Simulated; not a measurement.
# How long does RPA@PBE take for MoO2?

MoO2 has 3 atoms, and is taken here with a charge of −1 and with spin multiplicity 2. A run at the RPA@PBE/def2-TZVPD level (120 basis functions) needed 2.3 s, on 4 threads of an Arm Neoverse V1, building on an earlier run.

Neighbour distances: Mo–O 1.73 Å. Single points, run with an electronic-structure code. Settings: unrestricted. Each run used 4 threads of an Arm Neoverse V1.

| Method | Basis | Energy (hartree) | Correlation energy (hartree) | Wall time | Notes |
| --- | --- | --- | --- | --- | --- |
| LDA | def2-TZVPD (120 functions) | −217.63008 | – | 0.90 s | no search from other starts; core potential; started from an earlier run |
| BLYP-D4 | def2-TZVPD (120 functions) | −218.79276 | – | 2.0 s | no search from other starts; core potential; started from an earlier run |
| B97M-V | def2-TZVPD (120 functions) | −218.75227 | – | 12 s | no search from other starts; core potential; started from an earlier run |
| r²SCAN-D4 | def2-TZVPD (120 functions) | −218.77288 | – | 6.0 s | no search from other starts; core potential; started from an earlier run |
| HF | STO-3G (37 functions) | −4083.46802 | – | 0.30 s | no search from other starts |
| CAM-B3LYP-D4 | def2-TZVPD (120 functions) | −218.69914 | – | 3.7 s | no search from other starts; core potential; started from an earlier run |
| HSE06-D4 | def2-TZVPD (120 functions) | −218.61201 | – | 3.2 s | no search from other starts; core potential; started from an earlier run |
| PBE0-D4 | def2-TZVPD (120 functions) | −218.61916 | – | 7.5 s | core potential; started from an earlier run |
| MP2 | def2-TZVPD (120 functions) | −218.28000 | −0.93407 | 0.95 s | 2 frozen orbitals; no search from other starts; core potential; started from an earlier run |
| RPA@PBE | def2-TZVPD (120 functions) | −218.60653 | −1.33950 | 2.3 s | 2 frozen orbitals; no search from other starts; core potential; started from an earlier run |

No ratio to LDA/def2-TZVPD is drawn for the higher levels, because of different settings or a start from an earlier run. The highest filled level lies above zero in at least one run, where the extra charge is then held only by the finite basis. ⟨S²⟩ of the unrestricted determinant reaches 1.71, against 0.75 for a pure spin state.

The RPA@PBE/def2-TZVPD run was launched with `dft run in.yaml --threads 4 --pin off --events-out ev --progress --plain --max-ram 3916MiB`.

Times are wall-clock times, each measured once on a host shared with other jobs, which makes it rough. The times of the program are those of a development build of December 2026. Unless noted, its times include a search for a lower state from other starts. Results belong to these settings; their convergence is not shown here.
